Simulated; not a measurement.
# The cost of calculations on SnSiH2F2

SnSiH2F2 (SMILES F[Si](F)=[SnH2]) has 6 atoms, and is taken here as neutral and with spin multiplicity 1. A run at the r²SCAN-D4/def2-SVP level (82 basis functions) took 1.1 s, on 2 threads of an Intel Xeon Platinum 8375C (Ice Lake). Every run below took under ten seconds.

Neighbour distances: Sn–Si 2.75 Å, Si–F 1.61 to 1.62 Å, Sn–H 1.84 to 1.93 Å. Single points, computed with an electronic-structure code. Hardware for each run: 2 threads of an Intel Xeon Platinum 8375C (Ice Lake).

| Method | Basis | Energy (hartree) | HOMO–LUMO gap (eV) | Wall time | Notes |
| --- | --- | --- | --- | --- | --- |
| r²SCAN-D4 | def2-SVP (82 functions) | −704.41325 | 1.33 | 1.1 s | no search from other starts; core potential |
| HF | STO-3G (48 functions) | −6446.04373 | – | 0.52 s |  |

No cost ratio is given, since the runs differ in settings.

The r²SCAN-D4/def2-SVP run was launched with `dft run input.yaml --threads 2 --pin off --max-ram 4350MiB --events-out events.jsonl --progress --plain --runs-dir runs`.

Each time is the wall time of a single run on a host shared with other jobs, which makes it rough. The program was a development build of December 2026, and later builds may differ in speed. Unless noted, its times include a search for a lower state from other starts. Results belong to these settings; their convergence is not shown here.
